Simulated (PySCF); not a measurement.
How long does B3LYP take for C8H16?

C8H16 (SMILES CC1CCCCCC1) has 24 atoms, and is taken here as neutral and with spin multiplicity 1. A run at the B3LYP/def2-SVP level (192 basis functions) took 20 s in PySCF, on 1 thread of an Arm Neoverse V1. Every run below took under a minute.

Neighbour distances: C–C 1.53 to 1.54 Å, C–H 1.08 to 1.10 Å. NMR calculation, run with PySCF 2.14.0 (with in-house routines). Settings: pcSseg-1 (216 functions); density fitting; continuum solvent, benzene. ωB97X-D took 55 s on 1 thread of an Arm Neoverse V1. Result: mean C shielding 156.9 ppm, mean H shielding 30.35 ppm, HOMO–LUMO gap 13.20 eV.

The geometry is the same as above. Single point, computed with PySCF 2.14.0 (with in-house routines). Settings: def2-SVP (192 functions); density fitting; continuum solvent, benzene. B3LYP took 20 s on 1 thread of an Arm Neoverse V1. Result: energy −314.26695 hartree, HOMO–LUMO gap 9.19 eV, dipole 0.04 D.

Each time is the wall time of a single run on a host shared with other jobs, which makes it rough. The results hold for the settings shown, and need not be converged.
